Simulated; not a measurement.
# How long does MP2 take for Mg2Te2?

Mg2Te2 has 4 atoms, and is taken here as neutral and with spin multiplicity 3, which need not be its ground state. A run at the MP2/def2-TZVP level (164 basis functions) needed 8.0 s, on 4 threads of an Arm Neoverse V1, building on an earlier run.

Neighbour distances: Mg–Te 2.72 Å, Mg–Mg 3.25 Å. Single points, run with an electronic-structure code. Settings: def2-TZVP (164 functions); unrestricted; no search from other starts; core potential; started from an earlier run. Each one ran with 4 threads of an Arm Neoverse V1.
- LDA: 1.4 s; energy −933.65796 hartree
- PBE-D4: 3.2 s; energy −936.06017 hartree
- r²SCAN-D4: 8.0 s; energy −936.47444 hartree
- PBE0-D4: 7.0 s; energy −936.12561 hartree
- ωB97X-V: 61 s; energy −936.17513 hartree
- MP2 (10 frozen orbitals): 8.0 s; energy −934.60795 hartree, correlation energy −1.27187 hartree

No ratio to PBE-D4 is drawn for the higher levels, because of a start from an earlier run.

The MP2 run was launched with `dft run in.yaml --threads 4 --pin off --events-out ev --progress --plain --max-ram 4787MiB`.

Each time is the wall time of a single run on a shared host, where other jobs can slow it. The times of the program are those of a development build of December 2026. The results hold for the settings shown, and need not be converged.
